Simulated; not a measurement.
# How long does CCSD(T) take for C2H6CuO?

C2H6CuO (SMILES CC[OH+][Cu]) has 10 atoms, and is taken here with a charge of +1 and with spin multiplicity 1. A run at the CCSD(T)/def2-SVP level (103 basis functions) finished in 16 s, on 2 threads of an Arm Neoverse V1.

Neighbour distances include: Cu–O 1.93 Å, C–O 1.47 Å, C–C 1.51 Å, O–H 0.98 Å. Single points, run with an electronic-structure code. Hardware for each run: 2 threads of an Arm Neoverse V1.
- PBE0 (def2-TZVPD, 216 functions; also forces): 8.4 s; energy −1794.95711 hartree, HOMO–LUMO gap 5.53 eV
- MP2 (def2-TZVPP, 241 functions; 8 frozen orbitals): 6.3 s; energy −1794.30537 hartree, correlation energy −1.42069 hartree
- CCSD(T) (def2-SVP, 103 functions; 8 frozen orbitals): 16 s; energy −1793.34773 hartree, correlation energy −0.86676 hartree

No ratio to PBE0/def2-TZVPD is drawn for MP2/def2-TZVPP or CCSD(T)/def2-SVP, since the runs differ in settings.

Another geometry was used too. Neighbour distances include: Cu–O 2.01 Å, C–O 1.45 Å, C–C 1.52 Å, O–H 0.97 Å. Single point, run with an electronic-structure code. Settings: def2-SVP (103 functions); no search from other starts. r²SCAN-D4 took 2.2 s on 2 threads of an Arm Neoverse V1. Result: energy −1794.85241 hartree.

The CCSD(T)/def2-SVP run was launched with `dft run input.yaml --threads 2 --pin off --max-ram 4350MiB --events-out events.jsonl --progress --plain --runs-dir runs`.

Times are wall-clock times, each measured once on a host shared with other jobs, which makes it rough. The program was a development build of December 2026, and later builds may differ in speed. Unless noted, its times include a search for a lower state from other starts. The results hold for the settings shown, and need not be converged.
